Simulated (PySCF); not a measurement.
# The cost of calculations on C2H9NSi2

C2H9NSi2 (SMILES C=N[SiH2][SiH2]C) has 14 atoms, and is taken here as neutral and with spin multiplicity 1. An NMR calculation at the B3LYP/pcSseg-1 level (144 basis functions) needed 13 s in PySCF, on 1 thread of an Arm Neoverse V1. Every run below took under a minute.

Neighbour distances include: Si–Si 2.34 Å, Si–N 1.76 Å, Si–C 1.88 Å, C–N 1.26 Å. NMR calculations, run with PySCF 2.14.0 (with in-house routines). Settings: pcSseg-1 (144 functions); density fitting. Each one ran with 1 thread of an Arm Neoverse V1.
- KT2: 19 s; mean C shielding 107.0 ppm, mean H shielding 27.16 ppm, HOMO–LUMO gap 3.92 eV
- PBE: 19 s; mean C shielding 98.6 ppm, mean H shielding 27.09 ppm, HOMO–LUMO gap 3.71 eV
- B3LYP: 13 s; mean C shielding 97.6 ppm, mean H shielding 27.43 ppm, HOMO–LUMO gap 5.76 eV
- PBE0: 13 s; mean C shielding 102.1 ppm, mean H shielding 27.25 ppm, HOMO–LUMO gap 6.22 eV
- WP04: 14 s; mean C shielding 90.7 ppm, mean H shielding 27.95 ppm, HOMO–LUMO gap 5.22 eV

On like hardware and at like settings, PBE0 took about 0.67 times as long as PBE. A ratio under one can come from fewer iterations or a quieter host.

Each time is the wall time of a single run on a shared host, where other jobs can slow it. The results hold for the settings shown, and need not be converged.
